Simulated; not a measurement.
# Timings for Ti4SnC3: PBE and r²SCAN

The system is a crystal of composition Ti4SnC3. A relaxation of cell and atoms at the r²SCAN level (8 atoms, 8×8×8 k mesh) took 83 s, on 1 thread of an AMD EPYC 7R43 (Zen 3). Every run below took under five minutes.

Starting cell: 8 atoms, space group Pm-3m, edges of 4.641 Å, angles of 90°, 12.50 Å³ per atom. Relaxation of cell and atoms, run with an electronic-structure code. Settings: plane waves to 500 eV with PAW; an 8×8×8 k mesh; no spin polarisation. r²SCAN took 83 s on 1 thread of an AMD EPYC 7R43 (Zen 3). Result: relaxed volume 13.25 Å³/atom, no gap.

Starting cell: 8 atoms, space group Pm-3m, edges of 4.650 Å, angles of 90°, 12.57 Å³ per atom. Relaxation of cell and atoms, computed with an electronic-structure code. Settings: plane waves to 420 eV with PAW; an 8×8×8 k mesh; no spin polarisation. PBE took 41 s on 1 thread of an Arm Neoverse V1. Result: relaxed volume 13.36 Å³/atom, no gap.

The r²SCAN run was launched with `dft run input.yaml --threads 1 --pin off --max-ram 2560MiB --backend cpu --events-out ev --progress --plain --runs-dir out`.

Each time is the wall time of a single run on a host shared with other jobs, which makes it rough. The times of the program are those of a development build of December 2026. Results belong to these settings; their convergence is not shown here.
